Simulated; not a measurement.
# Timings for InSiH4OF3: HF and r²SCAN

InSiH4OF3 (SMILES [OH2+][In-]([F])([F])[SiH2]F) has 10 atoms, and is taken here as neutral and with spin multiplicity 1. A run at the r²SCAN-D4/def2-SVP level (120 basis functions) took 1.4 s, on 2 threads of an Intel Xeon 6975P-C (Granite Rapids).

Neighbour distances include: In–Si 2.58 Å, In–F 2.05 Å, In–O 2.41 Å, Si–F 1.60 Å. Single points, computed with an electronic-structure code. Hardware for each run: 2 threads of an Intel Xeon 6975P-C (Granite Rapids).
- r²SCAN-D4 (def2-SVP, 120 functions; no search from other starts; core potential): 1.4 s; energy −856.40870 hartree, HOMO–LUMO gap 4.79 eV
- HF (STO-3G, 60 functions): 0.44 s; energy −6338.78193 hartree

No ratio is drawn from the two times, since the runs differ in settings.

The r²SCAN-D4/def2-SVP run was launched with `dft run input.yaml --threads 2 --pin off --max-ram 5220MiB --events-out events.jsonl --progress --plain --runs-dir runs`.

Times are wall-clock times, each measured once on a shared host, where other jobs can slow it. The program was a development build of December 2026, and later builds may differ in speed. Unless noted, its times include a search for a lower state from other starts. Results belong to these settings; their convergence is not shown here.
